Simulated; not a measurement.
# How long does CCSD(T) take for CH8NSi?

CH8NSi has 11 atoms, and is taken here with a charge of +1 and with spin multiplicity 1. A run at the CCSD(T)/def2-TZVPP level (216 basis functions) took 58 s, on 2 threads of an Arm Neoverse V2. Every run below took under a minute.

Neighbour distances: Si–N 1.99 Å, Si–H 1.51 Å, N–H 1.02 Å, C–H 1.09 to 1.13 Å. No bond of normal length joins CH4 and SiNH4, which come within 1.98 Å. Single points, computed with an electronic-structure code. Settings: def2-TZVPP (216 functions). Hardware for each run: 2 threads of an Arm Neoverse V2.

| Method | Energy (hartree) | Correlation energy (hartree) | HOMO–LUMO gap (eV) | Wall time | Notes |
| --- | --- | --- | --- | --- | --- |
| PBE-D4 | −386.64510 | – | – | 1.9 s |  |
| r²SCAN-D4 | −386.83316 | – | – | 3.6 s |  |
| B3LYP-D4 | −386.96507 | – | – | 2.4 s |  |
| PBE0-D4 | −386.68490 | – | 4.99 | 2.4 s |  |
| ωB97M-V | −386.84016 | – | – | 8.0 s |  |
| CCSD(T) | −386.27852 | −0.59258 | – | 58 s | 7 frozen orbitals |

On like hardware and at like settings, r²SCAN-D4 took about 1.8 times as long as PBE-D4, ωB97M-V about 4.1 times and CCSD(T) about 30 times.

The CCSD(T) run was launched with `dft run in.yaml --threads 2 --pin off --events-out ev --progress --plain --max-ram 4352MiB`.

Times are wall-clock times, each measured once on a shared host, where other jobs can slow it. The times of the program are those of a development build of December 2026. Unless noted, its times include a search for a lower state from other starts. Results belong to these settings; their convergence is not shown here.
